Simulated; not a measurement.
# How long does CCSD(T) take for C3H5BrSi?

C3H5BrSi (SMILES [SiH3]C#CCBr) has 10 atoms, and is taken here as neutral and with spin multiplicity 1. A run at the CCSD(T)/def2-TZVPP level (253 basis functions) finished in 4.1 min, on 4 threads of an Arm Neoverse V1. Every run below took under five minutes.

Neighbour distances include: C–Br 1.96 Å, Si–C 1.82 Å, C–C 1.21 to 1.44 Å, Si–H 1.48 Å. Single points, run with an electronic-structure code. Each one ran with 4 threads of an Arm Neoverse V1.

| Method | Basis | Energy (hartree) | Correlation energy (hartree) | HOMO–LUMO gap (eV) | Dipole (D) | Wall time | Notes |
| --- | --- | --- | --- | --- | --- | --- | --- |
| PBE-D4 | def2-TZVPP (253 functions) | −2980.27522 | – | 4.60 | 1.45 | 2.8 s | also forces |
| r²SCAN-D4 | def2-TZVPP (253 functions) | −2980.85147 | – | 5.04 | 1.54 | 6.0 s | also forces |
| B3LYP-D4 | def2-TZVPP (253 functions) | −2981.03528 | – | 6.31 | 1.49 | 6.5 s | also forces |
| PBE0-D4 | def2-TZVPP (253 functions) | −2980.40337 | – | 6.77 | – | 4.1 s |  |
| ωB97X-V | def2-TZVPP (253 functions) | −2980.64740 | – | 11.25 | – | 10 s |  |
| B2PLYP | def2-TZVPP (253 functions) | −2980.35801 | – | – | – | 7.5 s | 17 frozen orbitals |
| MP2 | def2-QZVPP (480 functions) | −2979.15204 | −1.22454 | – | – | 32 s | 17 frozen orbitals |
| CCSD(T) | def2-TZVPP (253 functions) | −2978.80947 | −0.94514 | – | – | 4.1 min | 17 frozen orbitals |

At the same numerical settings on the same kind of machine, r²SCAN-D4/def2-TZVPP took about 2.1 times as long as PBE-D4/def2-TZVPP, and B3LYP-D4/def2-TZVPP about 2.3 times. No ratio to PBE-D4/def2-TZVPP is drawn for the other higher levels, since the runs differ in settings.

The CCSD(T)/def2-TZVPP run was launched with `dft run in.yaml --threads 4 --pin off --events-out ev --progress --plain --max-ram 10444MiB`.

Each time is the wall time of a single run on a host shared with other jobs, which makes it rough. The program was a development build of December 2026, and later builds may differ in speed. Unless noted, its times include a search for a lower state from other starts. Results belong to these settings; their convergence is not shown here.
